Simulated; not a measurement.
# The cost of calculations on CLiSi2

CLiSi2 has 4 atoms, and is taken here with a charge of −1 and with spin multiplicity 1. A run at the CCSD(T)/def2-TZVPPD level (155 basis functions) needed 87 s, on 1 thread of an Intel Xeon at 2.5 GHz (Skylake/Cascade Lake). Every run below took under five minutes.

Neighbour distances: Si–C 1.75 Å, Li–Si 2.58 Å, Li–C 2.01 Å. Single points, computed with an electronic-structure code. Hardware for each run: 1 thread of an Intel Xeon at 2.5 GHz (Skylake/Cascade Lake).

| Method | Basis | Energy (hartree) | Correlation energy (hartree) | HOMO–LUMO gap (eV) | Wall time | Notes |
| --- | --- | --- | --- | --- | --- | --- |
| PBE0 | def2-TZVPD (140 functions) | −624.27326 | – | 1.53 | 17 s | also forces |
| CCSD(T) | def2-TZVPPD (155 functions) | −623.59015 | −0.47440 | – | 87 s | 11 frozen orbitals |

No ratio is drawn from the two times, since the runs differ in settings. The highest filled level lies above zero in at least one run, where the extra charge is then held only by the finite basis.

Another geometry was used too. Neighbour distances: Si–C 1.73 to 1.80 Å, Li–Si 2.41 to 2.82 Å, Li–C 2.22 Å. Single point, computed with an electronic-structure code. Settings: def2-SVPD (80 functions); no search from other starts. r²SCAN-D4 took 5.7 s on 1 thread of an Intel Xeon at 2.5 GHz (Skylake/Cascade Lake). Result: energy −624.25267 hartree.

The CCSD(T)/def2-TZVPPD run was launched with `dft run input.yaml --threads 1 --pin off --max-ram 2610MiB --events-out events.jsonl --progress --plain --runs-dir runs`.

Times are wall-clock times, each measured once on a host shared with other jobs, which makes it rough. The times of the program are those of a development build of December 2026. Unless noted, its times include a search for a lower state from other starts. The results hold for the settings shown, and need not be converged.
